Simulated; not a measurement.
# The cost of calculations on Sr3GeTe4

The system is a crystal of composition Sr3GeTe4. A run at the r²SCAN level (8 atoms, 6×6×6 k mesh) finished in 39 s, on 2 threads of an Arm Neoverse V2.

Cell: 8 atoms, space group I4/mmm, edges of 8.043 Å, angles of 131.8°, 131.8° and 70.5°, 35.38 Å³ per atom. Single points with forces, stress and bands on a path, run with an electronic-structure code. Settings: a 6×6×6 k mesh; no spin polarisation. Hardware for each run: 2 threads of an Arm Neoverse V2.
- PBE (plane waves to 420 eV with PAW): 18 s; gap 1.04 eV, pressure 0.2 GPa
- r²SCAN (plane waves to 500 eV with PAW): 39 s; gap 1.25 eV, pressure 0.0 GPa

No ratio is drawn from the two times, since the runs differ in settings.

The r²SCAN run was launched with `dft run input.yaml --threads 2 --pin off --max-ram 3686MiB --backend cpu --events-out ev --progress --plain --runs-dir out`.

Times are wall-clock times, each measured once on a shared host, where other jobs can slow it. The times of the program are those of a development build of December 2026. Gaps are read on the k mesh, which can miss the band edges. The results hold for the settings shown, and need not be converged.
